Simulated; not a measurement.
# What PBE and HSE06 cost for In10P10

In10P10 has 20 atoms, and is taken here with a charge of −1 and with spin multiplicity 2. A run at the HSE06-D4/def2-SVP level (440 basis functions) took 15 s, on one NVIDIA H100 GPU and 2 threads of an AMD EPYC 7R13 (Zen 3), building on an earlier run. Every run below took under a minute.

Neighbour distances: In–In 3.07 to 3.47 Å, In–P 2.43 to 3.09 Å, P–P 2.18 to 2.24 Å. Single points, run with an electronic-structure code. Settings: def2-SVP (440 functions); unrestricted; no search from other starts; density fitting; core potential. Hardware for each run: one NVIDIA H100 GPU and 2 threads of an AMD EPYC 7R13 (Zen 3).
- PBE-D4 (started from an earlier run): 5.5 s; energy −5313.07374 hartree
- HSE06-D4 (started from an earlier run): 15 s; energy −5313.22222 hartree
- PBE0-D4: 10 s; energy −5313.29451 hartree

No ratio to PBE-D4 is drawn for HSE06-D4 or PBE0-D4, because of different settings or a start from an earlier run.

The HSE06-D4 run was launched with `dft run in.yaml --threads 2 --pin off --events-out ev --progress --plain --max-ram 31744MiB --backend cuda --devices 0, --max-vram 18GiB`.

Times are wall-clock times, each measured once on a host shared with other jobs, which makes it rough. Other jobs may have used the GPU too. The program was a development build of December 2026, and later builds may differ in speed. Results belong to these settings; their convergence is not shown here.
